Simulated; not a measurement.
# The cost of calculations on GaSi2H3Cl

GaSi2H3Cl (SMILES [Si][Ga]([SiH3])[Cl]) has 7 atoms, and is taken here as neutral and with spin multiplicity 2. A run at the r²SCAN-D4/def2-SVP level (101 basis functions) needed 4.5 s, on 2 threads of an Intel Xeon Platinum 8259CL (Cascade Lake). Every run below took under a minute.

Neighbour distances: Ga–Cl 2.21 Å, Ga–Si 2.44 to 2.49 Å, Si–H 1.48 Å. Single points, computed with an electronic-structure code. Settings: unrestricted. Hardware for each run: 2 threads of an Intel Xeon Platinum 8259CL (Cascade Lake).

| Method | Basis | Energy (hartree) | Wall time | Notes |
| --- | --- | --- | --- | --- |
| r²SCAN-D4 | def2-SVP (101 functions) | −2965.15996 | 4.5 s | no search from other starts |
| HF | STO-3G (48 functions) | −2928.54997 | 14 s |  |

No ratio is drawn from the two times, since the runs differ in settings. ⟨S²⟩ of the unrestricted determinant reaches 1.58, against 0.75 for a pure spin state.

The r²SCAN-D4/def2-SVP run was launched with `dft run input.yaml --threads 2 --pin off --max-ram 4350MiB --events-out events.jsonl --progress --plain --runs-dir runs`.

Each time is the wall time of a single run on a host shared with other jobs, which makes it rough. The program was a development build of December 2026, and later builds may differ in speed. Unless noted, its times include a search for a lower state from other starts. The results hold for the settings shown, and need not be converged.
